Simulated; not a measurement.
LiSbH3: results and run times by method

LiSbH3 (SMILES [Li+].[SbH3]) has 5 atoms, and is taken here with a charge of +1 and with spin multiplicity 1. A run at the CCSD(T)/def2-TZVPPD level (129 basis functions) needed 9.5 s, on 2 threads of an Intel Xeon Platinum 8259CL (Cascade Lake). Every run below took under ten seconds.

Neighbour distances: Sb–H 1.74 Å. No bond of normal length joins Li and SbH3, which come within 2.77 Å. Single points, computed with an electronic-structure code. Settings: def2-TZVPPD (129 functions); core potential. Each one ran with 2 threads of an Intel Xeon Platinum 8259CL (Cascade Lake).

Method     Energy (hartree)  Correlation energy (hartree)  HOMO–LUMO gap (eV)  Wall time  Notes
PBE-D4     −249.30371        –                             –                   1.1 s
r²SCAN-D4  −249.42525        –                             –                   2.0 s
B3LYP-D4   −249.43737        –                             –                   1.6 s
PBE0-D4    −249.32121        –                             6.49                1.4 s
ωB97M-V    −249.27454        –                             –                   4.4 s
CCSD(T)    −248.66388        −0.42722                      –                   9.5 s      4 frozen orbitals

On like hardware and at like settings, r²SCAN-D4 took about 1.9 times as long as PBE-D4, ωB97M-V about 4.0 times and CCSD(T) about 8.6 times.

The CCSD(T) run was launched with:
    dft run in.yaml --threads 2 --pin off --events-out ev --progress --plain --max-ram 5222MiB

Times are wall-clock times, each measured once on a host shared with other jobs, which makes it rough. The program was a development build of December 2026, and later builds may differ in speed. Unless noted, its times include a search for a lower state from other starts. Results belong to these settings; their convergence is not shown here.
